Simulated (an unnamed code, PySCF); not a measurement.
How long does CCSD(T) take for C2H7AlS?

C2H7AlS has 11 atoms, and is taken here as neutral and with spin multiplicity 1. A run at the CCSD(T)/def2-TZVPP level (244 basis functions) took 47 s in the unnamed code, on 8 threads of an Arm Neoverse V1.

Neighbour distances: Al–S 2.20 Å, Al–C 1.95 Å, S–H 1.34 Å, C–H 1.09 to 1.10 Å. Single points, run with the unnamed code. Hardware for each run: 8 threads of an Arm Neoverse V1.

Method     Basis                       Energy (hartree)  Correlation energy (hartree)  HOMO–LUMO gap (eV)  Wall time  Notes
LDA        def2-TZVPP (244 functions)  −717.95363        –                             –                   0.80 s
PBE-D4     def2-TZVPP (244 functions)  −720.73895        –                             –                   1.2 s
B97M-V     def2-TZVPP (244 functions)  −721.00672        –                             –                   4.5 s
r²SCAN-D4  def2-TZVPP (244 functions)  −721.05863        –                             –                   2.3 s
B3LYP-D4   def2-TZVPP (244 functions)  −721.22327        –                             –                   1.5 s
PBE0-D4    def2-TZVPP (244 functions)  −720.81249        –                             7.02                1.7 s
ωB97M-V    def2-TZVPP (244 functions)  −721.06803        –                             –                   4.5 s
PBE-QIDH   def2-TZVPP (244 functions)  −720.62279        –                             –                   2.8 s      12 frozen orbitals
MP2        def2-QZVPP (464 functions)  −720.05894        −0.66098                      –                   11 s       12 frozen orbitals
RPA@PBE    def2-TZVPP (244 functions)  −720.40751        −1.07470                      –                   2.9 s      12 frozen orbitals
CCSD(T)    def2-TZVPP (244 functions)  −720.07260        −0.69676                      –                   47 s       12 frozen orbitals

At the same numerical settings on the same kind of machine, PBE-QIDH/def2-TZVPP took about 2.3 times as long as PBE-D4/def2-TZVPP, RPA@PBE/def2-TZVPP about 2.4 times and CCSD(T)/def2-TZVPP about 39 times. No ratio to PBE-D4/def2-TZVPP is drawn for MP2/def2-QZVPP, since the runs differ in settings.

Neighbour distances: Al–S 2.20 Å, Al–C 1.95 Å, S–H 1.34 Å, C–H 1.09 to 1.10 Å. Single points, computed with PySCF 2.14.0. Settings: density fitting. Hardware for each run: 4 threads of an Arm Neoverse V2.

Method     Basis                       Energy (hartree)  Correlation energy (hartree)  HOMO–LUMO gap (eV)  Dipole (D)  Notes
PBE-D4     def2-TZVPP (244 functions)  −720.73903        –                             5.05                1.59
r²SCAN-D4  def2-TZVPP (244 functions)  −721.05873        –                             5.67                1.66
B3LYP-D4   def2-TZVPP (244 functions)  −721.22334        –                             6.55                1.62
PBE-QIDH   def2-TZVPP (244 functions)  −720.62273        –                             –                   –           12 frozen orbitals
MP2        def2-TZVPP (244 functions)  −719.99216        −0.61637                      –                   –           12 frozen orbitals
CCSD(T)    def2-TZVP (178 functions)   −720.04879        −0.67592                      –                   –           12 frozen orbitals

The CCSD(T)/def2-TZVPP run was launched with:
    dft run in.yaml --threads 8 --pin off --events-out ev --progress --plain --max-ram 19148MiB

Each time is the wall time of a single run on a shared host, where other jobs can slow it. The times of the unnamed code are those of a development build of December 2026. Unless noted, its times include a search for a lower state from other starts. Results belong to these settings; their convergence is not shown here.
